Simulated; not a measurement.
# The cost of calculations on GaNH6

GaNH6 has 8 atoms, and is taken here as neutral and with spin multiplicity 1. A geometry optimisation at the PBE0/def2-SVP level (76 basis functions) finished in 11 s, on 2 threads of an Arm Neoverse V1. Every run below took under a minute.

Neighbour distances at the start: Ga–H 1.57 Å, N–H 1.02 to 1.04 Å. No bond of normal length joins GaH3 and NH3, which come within 1.87 Å. Geometry optimisation, run with an electronic-structure code. Settings: def2-SVP (76 functions). PBE0 took 11 s on 2 threads of an Arm Neoverse V1. Result: energy −1982.59717 hartree, dipole 5.38 D.

Neighbour distances at the start: Ga–H 1.54 to 1.56 Å, N–H 1.02 Å. No bond of normal length joins GaH3 and NH3, which come within 1.93 Å. Geometry optimisation, run with an electronic-structure code. Settings: def2-SVP (76 functions). r²SCAN-D4 took 18 s on 2 threads of an Arm Neoverse V1. Result: energy −1982.87883 hartree, dipole 5.41 D.

The PBE0 run was launched with `dft run input.yaml --threads 2 --pin off --max-ram 3072MiB --backend cpu --events-out ev --progress --plain --runs-dir out`.

Each time is the wall time of a single run on a host shared with other jobs, which makes it rough. The times of the program are those of a development build of December 2026. Unless noted, its times include a search for a lower state from other starts. The results hold for the settings shown, and need not be converged.
